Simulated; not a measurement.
# What PBE and CCSD(T) cost for B4P3

B4P3 has 7 atoms, and is taken here as neutral and with spin multiplicity 2. A run at the CCSD(T)/def2-SVP level (110 basis functions) needed 6.5 s, on 4 threads of an AMD EPYC 9R45 (Zen 5), building on an earlier run. Every run below took under ten seconds.

Neighbour distances: P–P 2.39 Å, B–P 1.80 to 1.91 Å, B–B 1.61 to 1.93 Å. Single points, run with an electronic-structure code. Settings: unrestricted; no search from other starts; started from an earlier run. Each run used 4 threads of an AMD EPYC 9R45 (Zen 5).
- PBE-D4 (def2-TZVP, 235 functions; also forces): 2.0 s; energy −1122.84100 hartree, dipole 0.39 D
- revPBE-D4 (def2-TZVP, 235 functions): 1.7 s; energy −1123.26939 hartree
- r²SCAN-D4 (def2-TZVP, 235 functions): 3.3 s; energy −1123.30776 hartree
- CAM-B3LYP-D4 (def2-TZVP, 235 functions): 4.1 s; energy −1123.36007 hartree
- PBE0-D4 (def2-TZVP, 235 functions): 4.1 s; energy −1122.92804 hartree
- CCSD(T) (def2-SVP, 110 functions; 19 frozen orbitals): 6.5 s; energy −1121.16693 hartree, correlation energy −0.74332 hartree

No ratio to PBE-D4/def2-TZVP is drawn for the higher levels, since the runs differ in settings.

The CCSD(T)/def2-SVP run was launched with `dft run in.yaml --threads 4 --pin off --events-out ev --progress --plain --max-ram 4787MiB`.

Times are wall-clock times, each measured once on a shared host, where other jobs can slow it. The program was a development build of December 2026, and later builds may differ in speed. Results belong to these settings; their convergence is not shown here.
